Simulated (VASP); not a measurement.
# What PBEsol and r²SCAN cost for DyAg2

The system is a crystal of composition DyAg2. A run at the r²SCAN level (3 atoms, 12×12×12 k mesh) finished in 2.7 h in VASP, with 1 MPI rank on an AMD EPYC (Zen 5).

Cell: 3 atoms, space group I4/mmm, edges of 5.256 Å, angles of 139.3°, 139.3° and 59°, 20.41 Å³ per atom. Single points with forces, stress and populations, run with VASP 6.6.1. Settings: a 12×12×12 k mesh; spin-polarised.
- PBEsol+U (plane waves to 600 eV with PAW (Ag, Dy); U = 6 eV on Dy): 50 min with 1 MPI rank on an Intel Xeon; no gap, pressure 0.0 GPa, largest force 0.008 eV/Å, net moment 5.12 μB
- r²SCAN (plane waves to 800 eV with PAW (Ag, Dy); also fields on a grid): 2.7 h with 1 MPI rank on an AMD EPYC (Zen 5); no gap, pressure 4.5 GPa, largest force 0.022 eV/Å, net moment 4.88 μB

No cost ratio is given, since the runs differ in hardware and settings. The time of r²SCAN includes a first step with PBE, which took 44 min.

Each step of the r²SCAN run was launched with `mpirun -np 1 vasp_std > vasp.out`.

Each time is the wall time of a single run on a host shared with other jobs, which makes it rough. Some runs may not have reached the lowest state. The results hold for the settings shown, and need not be converged.
